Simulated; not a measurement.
# Timings for CH4BInSi: MP2 and CCSD(T)

CH4BInSi has 8 atoms, and is taken here as neutral and with spin multiplicity 1. A run at the CCSD(T)/def2-SVP level (92 basis functions) needed 29 s, on 1 thread of an AMD EPYC (Zen 3).

Neighbour distances include: In–Si 3.00 Å, In–B 2.48 Å, Si–C 1.92 Å, B–Si 2.15 Å. Single points, run with an electronic-structure code. Settings: core potential. Each run used 1 thread of an AMD EPYC (Zen 3).

| Method | Basis | Energy (hartree) | Correlation energy (hartree) | Wall time | Notes |
| --- | --- | --- | --- | --- | --- |
| MP2 | def2-TZVPP (210 functions) | −543.66875 | −0.67185 | 40 s | 11 frozen orbitals |
| CCSD(T) | def2-SVP (92 functions) | −543.28604 | −0.46396 | 29 s | 11 frozen orbitals |

No ratio is drawn from the two times, since the runs differ in settings.

The CCSD(T)/def2-SVP run was launched with `dft run input.yaml --threads 1 --pin off --max-ram 2610MiB --events-out events.jsonl --progress --plain --runs-dir runs`.

Times are wall-clock times, each measured once on a host shared with other jobs, which makes it rough. The program was a development build of December 2026, and later builds may differ in speed. Unless noted, its times include a search for a lower state from other starts. Results belong to these settings; their convergence is not shown here.
